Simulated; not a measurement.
# How long does r²SCAN take for CH4F2SiSn?

CH4F2SiSn (SMILES C[SiH]=[Sn]([F])[F]) has 9 atoms, and is taken here as neutral and with spin multiplicity 1. A run at the r²SCAN-D4/def2-SVP level (106 basis functions) took 1.1 s, on 2 threads of an Intel Xeon 6975P-C (Granite Rapids). Every run below took under ten seconds.

Neighbour distances include: Sn–Si 2.86 Å, Sn–F 2.12 to 2.16 Å, Si–C 1.91 Å, Si–H 1.52 Å. Single points, run with an electronic-structure code. Each run used 2 threads of an Intel Xeon 6975P-C (Granite Rapids).

| Method | Basis | Energy (hartree) | HOMO–LUMO gap (eV) | Wall time | Notes |
| --- | --- | --- | --- | --- | --- |
| r²SCAN-D4 | def2-SVP (106 functions) | −743.66696 | 2.31 | 1.1 s | no search from other starts; core potential |
| HF | STO-3G (55 functions) | −6484.56825 | – | 0.52 s |  |

No ratio is drawn from the two times, since the runs differ in settings.

The r²SCAN-D4/def2-SVP run was launched with `dft run input.yaml --threads 2 --pin off --max-ram 4350MiB --events-out events.jsonl --progress --plain --runs-dir runs`.

Each time is the wall time of a single run on a host shared with other jobs, which makes it rough. The times of the program are those of a development build of December 2026. Unless noted, its times include a search for a lower state from other starts. Results belong to these settings; their convergence is not shown here.
